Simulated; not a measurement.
# SiN3H: results and run times by method

SiN3H (SMILES N#[Si]N=N) has 5 atoms, and is taken here as neutral and with spin multiplicity 1. A run at the r²SCAN-D4/def2-SVP level (65 basis functions) finished in 1.7 s, on 1 thread of an Arm Neoverse V1. Every run below took under ten seconds.

Neighbour distances: Si–N 1.56 to 1.70 Å, N–N 1.22 Å, N–H 1.04 Å. Single points, run with an electronic-structure code. Each run used 1 thread of an Arm Neoverse V1.

| Method | Basis | Energy (hartree) | Wall time | Notes |
| --- | --- | --- | --- | --- |
| r²SCAN-D4 | def2-SVP (65 functions) | −453.81970 | 1.7 s | no search from other starts |
| HF | STO-3G (25 functions) | −447.12645 | 0.14 s |  |

No cost ratio is given, since the runs differ in settings.

The r²SCAN-D4/def2-SVP run was launched with `dft run input.yaml --threads 1 --pin off --max-ram 2610MiB --events-out events.jsonl --progress --plain --runs-dir runs`.

Each time is the wall time of a single run on a shared host, where other jobs can slow it. The program was a development build of December 2026, and later builds may differ in speed. Unless noted, its times include a search for a lower state from other starts. The results hold for the settings shown, and need not be converged.
